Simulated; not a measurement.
# Timings for C2H9GeN: PBE, PBE0 and more

C2H9GeN has 13 atoms, and is taken here as neutral and with spin multiplicity 3, which need not be its ground state. A run at the PBE0-D4/def2-TZVP level (195 basis functions) needed 2.8 s, on 4 threads of an Intel Xeon 6975P-C (Granite Rapids). Every run below took under ten seconds.

Neighbour distances include: Ge–N 1.84 Å, C–N 1.46 Å, C–C 1.52 Å, Ge–H 1.53 to 1.55 Å. Single points, run with an electronic-structure code. Settings: def2-TZVP (195 functions); unrestricted; no search from other starts. Each run used 4 threads of an Intel Xeon 6975P-C (Granite Rapids).
- PBE-D4 (started from an earlier run): 1.9 s; energy −2212.73821 hartree
- r²SCAN-D4 (started from an earlier run): 3.8 s; energy −2213.14183 hartree
- PBE0-D4: 2.8 s; energy −2212.80684 hartree

No ratio to PBE-D4 is drawn for r²SCAN-D4 or PBE0-D4, because of different settings or a start from an earlier run.

The PBE0-D4 run was launched with `dft run in.yaml --threads 4 --pin off --events-out ev --progress --plain --max-ram 3916MiB`.

Times are wall-clock times, each measured once on a host shared with other jobs, which makes it rough. The times of the program are those of a development build of December 2026. The results hold for the settings shown, and need not be converged.
